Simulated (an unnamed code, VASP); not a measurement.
What r²SCAN cost for WAg2O4

The system is a crystal of composition WAg2O4. A relaxation of cell and atoms at the r²SCAN+rVV10 level (7 atoms, 6×6×6 k mesh) needed 2.7 min in the unnamed code, on 4 threads of an Arm Neoverse V1.

Starting cell: 7 atoms, space group I-4, edges of 6.261 Å, angles of 133.3°, 133.3° and 68.1°, 18.22 Å³ per atom. Relaxation of cell and atoms, run with the unnamed code. Settings: plane waves to 500 eV with PAW; a 6×6×6 k mesh; no spin polarisation. r²SCAN+rVV10 took 2.7 min on 4 threads of an Arm Neoverse V1. Result: relaxed volume 16.30 Å³/atom, gap 1.60 eV.

The cell is the same as at the start above. Single point with forces, stress and fields on a grid, run with VASP 6.6.1. Settings: plane waves to 600 eV with PAW (Ag, O, W_sv); a 6×6×6 k mesh; no spin polarisation; PBEsol with 1 MPI rank on an AMD EPYC (Zen 5). Result: gap 1.30 eV, pressure 1.0 GPa, largest force 0.420 eV/Å.

The r²SCAN+rVV10 run was launched with:
    dft run input.yaml --threads 4 --pin off --max-ram 4608MiB --backend cpu --events-out ev --progress --plain --runs-dir out

Times are wall-clock times, each measured once on a host shared with other jobs, which makes it rough. The times of the unnamed code are those of a development build of December 2026. Gaps are read on the k mesh, which can miss the band edges. The results hold for the settings shown, and need not be converged.
